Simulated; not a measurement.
# How long does r²SCAN take for GaBGeHF?

GaBGeHF (SMILES [F][Ge][BH][Ga]) has 5 atoms, and is taken here as neutral and with spin multiplicity 3, which need not be its ground state. A run at the r²SCAN-D4/def2-SVP level (97 basis functions) finished in 4.2 s, on 2 threads of an Intel Xeon Platinum 8259CL (Cascade Lake). Every run below took under a minute.

Neighbour distances: Ge–F 1.90 Å, B–Ge 2.04 Å, Ga–B 2.23 Å, B–H 1.18 Å. Single points, computed with an electronic-structure code. Settings: unrestricted. Hardware for each run: 2 threads of an Intel Xeon Platinum 8259CL (Cascade Lake).
- r²SCAN-D4 (def2-SVP, 97 functions; no search from other starts): 4.2 s; energy −4126.40959 hartree
- HF (STO-3G, 47 functions): 23 s; energy −4075.60667 hartree

No cost ratio is given, since the runs differ in settings. ⟨S²⟩ of the unrestricted determinant reaches 2.36, against 2.00 for a pure spin state.

The r²SCAN-D4/def2-SVP run was launched with `dft run input.yaml --threads 2 --pin off --max-ram 4350MiB --events-out events.jsonl --progress --plain --runs-dir runs`.

Each time is the wall time of a single run on a host shared with other jobs, which makes it rough. The times of the program are those of a development build of December 2026. Unless noted, its times include a search for a lower state from other starts. Results belong to these settings; their convergence is not shown here.
